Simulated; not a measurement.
# What BLYP and CCSD(T) cost for BGeH5SeO

BGeH5SeO (SMILES [OH][GeH2][BH][SeH]) has 9 atoms, and is taken here as neutral and with spin multiplicity 1. A run at the CCSD(T)/def2-TZVPP level (228 basis functions) finished in 1.9 min, on 4 threads of an AMD EPYC 9R14 (Zen 4). Every run below took under five minutes.

Neighbour distances include: Ge–O 1.79 Å, B–Se 1.89 Å, B–Ge 2.06 Å, Se–H 1.47 Å. Single points, run with an electronic-structure code. Each run used 4 threads of an AMD EPYC 9R14 (Zen 4).

| Method | Basis | Energy (hartree) | Correlation energy (hartree) | HOMO–LUMO gap (eV) | Dipole (D) | Wall time | Notes |
| --- | --- | --- | --- | --- | --- | --- | --- |
| BLYP-D4 | def2-TZVPP (228 functions) | −4581.77962 | – | 3.47 | – | 1.4 s |  |
| revPBE-D4 | def2-TZVPP (228 functions) | −4581.33395 | – | 3.44 | – | 1.4 s |  |
| B97M-V | def2-TZVPP (228 functions) | −4580.87175 | – | 4.05 | – | 5.5 s |  |
| r²SCAN-D4 | def2-TZVPP (228 functions) | −4581.63398 | – | 3.93 | 1.98 | 2.9 s | also forces |
| HSE06-D4 | def2-TZVPP (228 functions) | −4581.04558 | – | 4.84 | – | 2.5 s |  |
| LC-ωPBE | def2-TZVPP (228 functions) | −4581.04053 | – | 10.43 | – | 2.2 s |  |
| PBE0-D4 | def2-TZVPP (228 functions) | −4581.04795 | – | 5.62 | – | 2.2 s |  |
| PBE-QIDH | def2-TZVPP (228 functions) | −4580.38539 | – | – | – | 3.9 s | 20 frozen orbitals |
| MP2 | def2-QZVPP (442 functions) | −4579.30680 | −1.47202 | – | – | 15 s | 20 frozen orbitals |
| RPA@PBE | def2-TZVPP (228 functions) | −4579.06449 | −1.39579 | – | – | 4.2 s | 20 frozen orbitals |
| CCSD(T) | def2-TZVPP (228 functions) | −4578.68060 | −0.93986 | – | – | 1.9 min | 20 frozen orbitals |

On like hardware and at like settings, PBE-QIDH/def2-TZVPP took about 2.7 times as long as BLYP-D4/def2-TZVPP, RPA@PBE/def2-TZVPP about 2.9 times and CCSD(T)/def2-TZVPP about 77 times. No ratio to BLYP-D4/def2-TZVPP is drawn for r²SCAN-D4/def2-TZVPP or MP2/def2-QZVPP, since the runs differ in settings.

The CCSD(T)/def2-TZVPP run was launched with `dft run in.yaml --threads 4 --pin off --events-out ev --progress --plain --max-ram 10444MiB`.

Each time is the wall time of a single run on a shared host, where other jobs can slow it. The program was a development build of December 2026, and later builds may differ in speed. Unless noted, its times include a search for a lower state from other starts. The results hold for the settings shown, and need not be converged.
